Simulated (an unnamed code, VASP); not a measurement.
# Te: results and run times by method

The system is Te in a periodic box. A run at the HSE06-D3(BJ) level (1 atom, 1×1×1 k mesh) needed 7.1 s in the unnamed code, on one NVIDIA H100 GPU and 2 threads of an AMD EPYC 7R13 (Zen 3).

Cell: 1 atom, edges of 10.500, 11.000 and 11.500 Å, angles of 90°. Single points, computed with the unnamed code. Settings: a 1×1×1 k mesh; spin-polarised. Each one ran with one NVIDIA H100 GPU and 2 threads of an AMD EPYC 7R13 (Zen 3).

| Method | Basis | Gap (eV) | Net moment (μB) | Wall time | Notes |
| --- | --- | --- | --- | --- | --- |
| LDA | PAW, 420 eV | none | 2.00 | 6.2 s | also forces |
| PBE | PAW, 420 eV | 0.23 | 2.00 | 8.2 s | also forces |
| r²SCAN | PAW, 500 eV | 0.89 | 2.00 | 11 s | also forces |
| HSE06-D3(BJ) | PAW, 420 eV | – | 2.00 | 7.1 s |  |

No ratio to PBE is drawn for r²SCAN or HSE06-D3(BJ), since the runs differ in settings.

The cell is the same as above. Single points with populations, computed with VASP 6.6.1. Settings: a 1×1×1 k mesh; spin-polarised. Hardware for each run: 1 MPI rank on an Intel Xeon 6975P-C (Granite Rapids).

| Method | Basis | Gap (eV) | Net moment (μB) | Notes |
| --- | --- | --- | --- | --- |
| PBE-D3(BJ) | PAW (Te), 400 eV | 0.23 | 2.00 | also fields on a grid |
| r²SCAN | PAW (Te), 440 eV | 0.89 | 2.00 |  |
| HSE06-D3(BJ) | PAW (Te), 400 eV | 1.48 | 2.00 |  |

The gap is 1.25 eV wider with HSE06-D3(BJ) than with PBE-D3(BJ).

Each step of the HSE06-D3(BJ) (VASP) run was launched with `mpirun -np 1 vasp_gam > vasp.out`.

Times are wall-clock times, each measured once on a host shared with other jobs, which makes it rough. Other jobs may have used the GPU too. The unnamed code was a development build of December 2026, and later builds may differ in speed. Gaps lie between the cell's highest filled and lowest empty level on the k mesh. Results belong to these settings; their convergence is not shown here.
